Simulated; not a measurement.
# Si47C48: results and run times by method

The system is a supercell of composition Si47C48 with a charge of +2 per cell. A run at the HSE06 level (95 atoms, 1×1×1 shifted k mesh) took 53 s, on one NVIDIA H100 GPU and 4 threads of an AMD EPYC 7R13 (Zen 3), building on an earlier run.

Cell: 95 atoms, edges of 10.718, 10.718 and 10.129 Å, angles of 90°, 90° and 120°, 10.61 Å³ per atom. Single points with forces, computed with an electronic-structure code. Settings: a 1×1×1 shifted k mesh; spin-polarised; total moment held. Hardware for each run: one NVIDIA H100 GPU and 4 threads of an AMD EPYC 7R13 (Zen 3).

| Method | Basis | Gap (eV) | Largest force (eV/Å) | Net moment (μB) | Wall time | Notes |
| --- | --- | --- | --- | --- | --- | --- |
| PBE | PAW (an earlier set), 420 eV | none | 0.007 | 2.00 | 2.3 s | started from an earlier run |
| r²SCAN | PAW (an earlier set), 500 eV | none | 0.190 | 2.00 | 2.9 s |  |
| HSE06 | PAW (an earlier set), 420 eV | – | 0.409 | – | 53 s | started from an earlier run; also populations, field gradients and analysis of states |

No ratio to PBE is drawn for r²SCAN or HSE06, since the runs differ in settings. At one k point in this cell, the results of HSE06 may be off.

Times are wall-clock times, each measured once on a shared host, where other jobs can slow it. Other jobs may have used the GPU too. The times of the program are those of a development build of December 2026. With spin, its times can include a search for a lower state. The 1×1×1 mesh is coarse, and a denser one would cost more. The results hold for the settings shown, and need not be converged.
